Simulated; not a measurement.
What HF and r²SCAN cost for C3H10BOP

C3H10BOP (SMILES BOC1CC1.P) has 16 atoms, and is taken here as neutral and with spin multiplicity 1. A run at the r²SCAN-D4/def2-SVP level (138 basis functions) needed 1.7 s, on 4 threads of an Arm Neoverse V1.

Neighbour distances include: C–O 1.39 Å, B–O 1.32 Å, C–C 1.50 Å, P–H 1.38 to 1.39 Å. No bond of normal length joins C3H7BO and PH3, which come within 2.57 Å. Single points, run with an electronic-structure code. Hardware for each run: 4 threads of an Arm Neoverse V1.

Method     Basis                     Energy (hartree)  Wall time  Notes
r²SCAN-D4  def2-SVP (138 functions)  −561.29128        1.7 s      no search from other starts
HF         STO-3G (44 functions)     −553.13849        0.16 s

No cost ratio is given, since the runs differ in settings.

The r²SCAN-D4/def2-SVP run was launched with:
    dft run input.yaml --threads 4 --pin off --max-ram 7830MiB --events-out events.jsonl --progress --plain --runs-dir runs

Times are wall-clock times, each measured once on a shared host, where other jobs can slow it. The program was a development build of December 2026, and later builds may differ in speed. Unless noted, its times include a search for a lower state from other starts. Results belong to these settings; their convergence is not shown here.
